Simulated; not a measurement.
GaSiH7O4: results and run times by method

GaSiH7O4 (SMILES [OH][GaH2-][O][SiH](O)[OH2+]) has 13 atoms, and is taken here as neutral and with spin multiplicity 1. A run at the r²SCAN-D4/def2-SVP level (141 basis functions) finished in 1.8 s, on 2 threads of an Intel Xeon 6975P-C (Granite Rapids). Every run below took under ten seconds.

Neighbour distances include: Ga–O 1.77 to 1.99 Å, Si–O 1.55 to 1.83 Å, Ga–H 1.53 to 1.59 Å, Si–H 1.45 Å. Single points, computed with an electronic-structure code. Each run used 2 threads of an Intel Xeon 6975P-C (Granite Rapids).

Method     Basis                     Energy (hartree)  HOMO–LUMO gap (eV)  Wall time  Notes
r²SCAN-D4  def2-SVP (141 functions)  −2518.83045       6.32                1.8 s      no search from other starts
HF         STO-3G (54 functions)     −2485.93183       –                   0.30 s

No cost ratio is given, since the runs differ in settings.

The r²SCAN-D4/def2-SVP run was launched with:
    dft run input.yaml --threads 2 --pin off --max-ram 6090MiB --events-out events.jsonl --progress --plain --runs-dir runs

Times are wall-clock times, each measured once on a host shared with other jobs, which makes it rough. The program was a development build of December 2026, and later builds may differ in speed. Unless noted, its times include a search for a lower state from other starts. The results hold for the settings shown, and need not be converged.
